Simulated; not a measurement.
# The cost of calculations on Cd2Si46C48

The system is a supercell of composition Cd2Si46C48. A run at the r²SCAN level (96 atoms, 1×1×1 shifted k mesh) needed 6.8 s, on one NVIDIA H100 GPU and 4 threads of an AMD EPYC 7R13 (Zen 3). Every run below took under a minute.

Cell: 96 atoms, edges of 9.234, 10.663 and 10.076 Å, angles of 90°, 10.33 Å³ per atom. Single point with forces, populations and analysis of states, run with an electronic-structure code. Settings: plane waves to 500 eV with PAW; a 1×1×1 shifted k mesh; no spin polarisation; symmetry off. r²SCAN took 6.8 s on one NVIDIA H100 GPU and 4 threads of an AMD EPYC 7R13 (Zen 3). Result: gap 0.07 eV, largest force 0.202 eV/Å.

Starting cell: 96 atoms, edges of 9.234, 10.663 and 10.076 Å, angles of 90°, 10.33 Å³ per atom. Its atoms' positions may differ from those above. Relaxation of the atoms, run with an electronic-structure code. Further output: populations. Settings: plane waves to 420 eV with PAW; a 1×1×1 shifted k mesh; no spin polarisation; symmetry off. PBEsol took 12 s on one NVIDIA H100 GPU and 4 threads of an AMD EPYC 7R13 (Zen 3). Result: gap 0.06 eV.

The r²SCAN run was launched with `dft run in.yaml --threads 4 --pin off --max-ram 42750MiB --runs-dir r --events-out ev --progress --plain --backend cuda --devices 0, --max-vram 37GiB`.

Each time is the wall time of a single run on a shared host, where other jobs can slow it. Other jobs may have used the GPU too. The times of the program are those of a development build of December 2026. Gaps lie between the cell's highest filled and lowest empty level on the k mesh. The results hold for the settings shown, and need not be converged.
